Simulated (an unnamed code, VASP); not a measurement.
# HO4I: results and run times by method

The system is a crystal of composition HO4I. A relaxation of cell and atoms at the r²SCAN+rVV10 level (6 atoms, 8×8×8 k mesh) took 74 min in VASP, with 1 MPI rank on an AMD EPYC (Zen 5).

Starting cell: 6 atoms, space group R-3m, edges of 4.377 Å, angles of 56.1°, 8.99 Å³ per atom. Relaxation of cell and atoms, computed with VASP 6.6.1. Settings: plane waves to 660 eV with PAW (H, I, O); an 8×8×8 k mesh; no spin polarisation. r²SCAN+rVV10 took 74 min with 1 MPI rank on an AMD EPYC (Zen 5). Result: relaxed volume 8.88 Å³/atom, no gap.

The time of r²SCAN+rVV10 includes a first relaxation with PBE, which took 10 min.

Starting cell: 6 atoms, space group R-3m, edges of 6.655 Å, angles of 34.3°, 13.90 Å³ per atom. Relaxation of cell and atoms, run with the unnamed code. Settings: plane waves to 420 eV with PAW; a 6×6×6 k mesh; no spin polarisation; PBEsol. Result: relaxed volume 8.99 Å³/atom, no gap.

Each step of the r²SCAN+rVV10 run was launched with `mpirun -np 1 vasp_std > vasp.out`.

Each time is the wall time of a single run on a shared host, where other jobs can slow it. Results belong to these settings; their convergence is not shown here.
